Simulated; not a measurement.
The cost of calculations on CBr2FI

CBr2FI (SMILES FC(Br)(Br)I) has 5 atoms, and is taken here as neutral and with spin multiplicity 1. A geometry optimisation at the r²SCAN-D4/def2-SVP level (118 basis functions) took 90 s, on 1 thread of an Arm Neoverse N1. Every run below took under five minutes.

Neighbour distances at the start: C–I 2.21 Å, C–Br 1.96 Å, C–F 1.34 Å. Geometry optimisations, run with an electronic-structure code. Settings: def2-SVP (118 functions); core potential. Each one ran with 1 thread of an Arm Neoverse N1.

Method     Energy (hartree)  Dipole (D)  Wall time
PBE-D4     −5582.29096       0.39        44 s
r²SCAN-D4  −5583.23880       0.46        90 s

No ratio is drawn from the two times, because of possibly different numbers of steps.

The r²SCAN-D4 run was launched with:
    dft run input.yaml --threads 1 --pin off --max-ram 2560MiB --backend cpu --events-out ev --progress --plain --runs-dir out

Times are wall-clock times, each measured once on a host shared with other jobs, which makes it rough. The program was a development build of December 2026, and later builds may differ in speed. Unless noted, its times include a search for a lower state from other starts. The results hold for the settings shown, and need not be converged.
